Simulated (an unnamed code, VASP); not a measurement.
# How long does r²SCAN take for IrCd?

The system is a crystal of composition IrCd. A run at the r²SCAN level (4 atoms, 4×6×4 k mesh) finished in 12 s in the unnamed code, on 1 thread of an Arm Neoverse V2.

Cell: 4 atoms, space group Pmma, edges of 4.645, 3.075 and 4.742 Å, angles of 90°, 16.93 Å³ per atom. Single point with forces and stress, run with the unnamed code. Settings: plane waves to 500 eV with PAW; a 4×6×4 k mesh; no spin polarisation. r²SCAN took 12 s on 1 thread of an Arm Neoverse V2. Result: no gap, pressure −4.2 GPa, largest force 0.677 eV/Å.

The forces show that the atoms are well away from equilibrium.

The cell is the same as above. Single point with forces, stress and populations, run with VASP 6.6.1. Settings: plane waves to 500 eV with PAW (Cd, Ir); a 4×6×4 k mesh; noncollinear spin; revPBE+SOC with 1 MPI rank on an Intel Xeon Platinum 8375C (Ice Lake). Result: pressure 4.8 GPa, largest force 0.709 eV/Å.

The forces show that the atoms are well away from equilibrium.

The r²SCAN run was launched with `dft run input.yaml --threads 1 --pin off --max-ram 2560MiB --backend cpu --events-out ev --progress --plain --runs-dir out`.

Times are wall-clock times, each measured once on a shared host, where other jobs can slow it. The unnamed code was a development build of December 2026, and later builds may differ in speed. The results hold for the settings shown, and need not be converged.
